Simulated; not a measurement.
# What PBE and PBE0 cost for ZrH2O3

ZrH2O3 has 6 atoms, and is taken here as neutral and with spin multiplicity 3, which need not be its ground state. A run at the PBE0-D4/def2-TZVP level (145 basis functions) finished in 7.0 s, on 4 threads of an Arm Neoverse V1. Every run below took under a minute.

Neighbour distances: Zr–O 1.77 to 1.98 Å, O–H 0.97 Å. Single points, computed with an electronic-structure code. Settings: def2-TZVP (145 functions); unrestricted; no search from other starts; core potential. Hardware for each run: 4 threads of an Arm Neoverse V1.
- PBE-D4 (started from an earlier run): 5.5 s; energy −273.85459 hartree
- r²SCAN-D4 (started from an earlier run): 12 s; energy −273.98363 hartree
- PBE0-D4: 7.0 s; energy −273.80809 hartree

No ratio to PBE-D4 is drawn for r²SCAN-D4 or PBE0-D4, because of different settings or a start from an earlier run.

The PBE0-D4 run was launched with `dft run in.yaml --threads 4 --pin off --events-out ev --progress --plain --max-ram 3916MiB`.

Each time is the wall time of a single run on a host shared with other jobs, which makes it rough. The times of the program are those of a development build of December 2026. Results belong to these settings; their convergence is not shown here.
